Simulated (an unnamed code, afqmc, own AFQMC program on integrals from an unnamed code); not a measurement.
# The cost of calculations on CH2Cl3OTi

CH2Cl3OTi has 8 atoms, and is taken here as neutral and with spin multiplicity 4, which need not be its ground state. A run at the CCSD(T)/def2-TZVPP level (280 basis functions) took 39 s in the unnamed code, on one NVIDIA H100 GPU and 1 thread of an AMD EPYC 7R13 (Zen 3).

Neighbour distances: Ti–Cl 2.20 to 2.34 Å, Ti–O 1.99 Å, C–O 1.32 Å, C–H 1.10 Å. Single points, computed with the unnamed code. Settings: unrestricted. Each one ran with one NVIDIA H100 GPU and 1 thread of an AMD EPYC 7R13 (Zen 3).

| Method | Basis | Energy (hartree) | Correlation energy (hartree) | Wall time | Notes |
| --- | --- | --- | --- | --- | --- |
| PBE | def2-TZVP (230 functions) | −2343.87452 | – | 6.5 s |  |
| r²SCAN | def2-TZVP (230 functions) | −2344.61457 | – | 8.5 s |  |
| B3LYP | def2-TZVP (230 functions) | −2344.84287 | – | 4.7 s |  |
| PBE0 | def2-TZVP (230 functions) | −2343.99305 | – | 6.0 s |  |
| ωB97M-V | def2-TZVP (230 functions) | −2344.60101 | – | 14 s |  |
| B2PLYP | def2-TZVP (230 functions) | −2344.04340 | – | 8.5 s | 26 frozen orbitals |
| MP2 | def2-QZVPP (477 functions) | −2342.20038 | −1.10018 | 15 s | 26 frozen orbitals |
| CCSD(T) | def2-TZVPP (280 functions) | −2342.17869 | −1.13794 | 39 s | 26 frozen orbitals |

No ratio to PBE/def2-TZVP is drawn for the higher levels, because of different settings or searches for a lower state.

The geometry is the same as above. Single point, run with afqmc (an in-house AFQMC program). Settings: def2-SVP (123 functions); unrestricted; 37 correlated electrons; integrals made beforehand. AFQMC/HF (phaseless, with the HF trial state; statistical error 1.79 millihartree) result: energy −2341.17550 hartree.

The CCSD(T)/def2-TZVPP run was launched with `dft run in.yaml --threads 1 --pin off --events-out ev --progress --plain --max-ram 15360MiB --backend cuda --devices 0, --max-vram 18GiB`.

Times are wall-clock times, each measured once on a host shared with other jobs, which makes it rough. Other jobs may have used the GPU too. The unnamed code was a development build of December 2026, and later builds may differ in speed. Unless noted, its times include a search for a lower state from other starts. Results belong to these settings; their convergence is not shown here.
